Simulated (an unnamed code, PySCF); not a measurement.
# What PBE and MP2 cost for CCl2F

CCl2F has 4 atoms, and is taken here with a charge of +1 and with spin multiplicity 1.

Neighbour distances: C–Cl 1.71 Å, C–F 1.32 Å. Single points, run with PySCF 2.14.0. Settings: STO-3G (28 functions).

| Method | Energy (hartree) | Correlation energy (hartree) | HOMO–LUMO gap (eV) | Wall time | Hardware | Notes |
| --- | --- | --- | --- | --- | --- | --- |
| PBE | −1045.52342 | – | 2.80 | 5.4 s | 1 thread, Intel Xeon Platinum 8375C (Ice Lake) |  |
| SVWN5 | −1042.02753 | – | 2.76 | 2.9 s | 1 thread, Intel Xeon Platinum 8375C (Ice Lake) |  |
| r²SCAN | −1046.00244 | – | 3.13 | 7.2 s | 1 thread, Intel Xeon Platinum 8375C (Ice Lake) |  |
| B3LYP | −1046.02443 | – | 4.68 | 5.7 s | 1 thread, Intel Xeon Platinum 8375C (Ice Lake) |  |
| PBE0 | −1045.66259 | – | 5.16 | 5.4 s | 1 thread, Intel Xeon Platinum 8375C (Ice Lake) |  |
| B2PLYP | −1045.56495 | – | – | 4.2 s | 1 thread, Arm Neoverse V1 | 12 frozen orbitals |
| MP2 | −1044.36041 | −0.13200 | – | 0.83 s | 1 thread, Intel Xeon Platinum 8375C (Ice Lake) | 12 frozen orbitals |
| CISD | −1044.37125 | −0.14285 | – | 0.87 s | 1 thread, Intel Xeon Platinum 8375C (Ice Lake) | 12 frozen orbitals |
| CCSD(T) | −1044.38831 | −0.15991 | – | 0.99 s | 1 thread, Intel Xeon Platinum 8375C (Ice Lake) | 12 frozen orbitals |
| CCSDT | −1044.38988 | −0.16148 | – | 2.5 s | 1 thread, Intel Xeon Platinum 8375C (Ice Lake) | 12 frozen orbitals |
| CCSDT(Q) | −1044.39037 | −0.16197 | – | 7.2 s | 1 thread, Intel Xeon Platinum 8375C (Ice Lake) | 12 frozen orbitals |

With matching settings and hardware, r²SCAN took about 1.3 times as long as PBE, PBE0 about as long and CCSDT(Q) about 1.3 times. No ratio to PBE is drawn for some of the others, because of different hardware or a very short run. CCSDT(Q) lies 2.06 millihartree below CCSD(T).

Neighbour distances at the start: C–Cl 1.65 Å, C–F 1.28 Å. Geometry optimisations, computed with the unnamed code. Settings: def2-TZVP (136 functions).

| Method | Energy (hartree) | Correlation energy (hartree) |
| --- | --- | --- |
| HF | −1056.03083 | – |
| MP2 | −1056.78709 | −0.75746 |

The MP2/def2-TZVP run was launched with `dft run input.yaml --threads 1 --pin off --max-ram 2560MiB --backend cpu --events-out ev --progress --plain --runs-dir out`.

Each time is the wall time of a single run on a shared host, where other jobs can slow it. The unnamed code was a development build of December 2026. The results hold for the settings shown, and need not be converged.
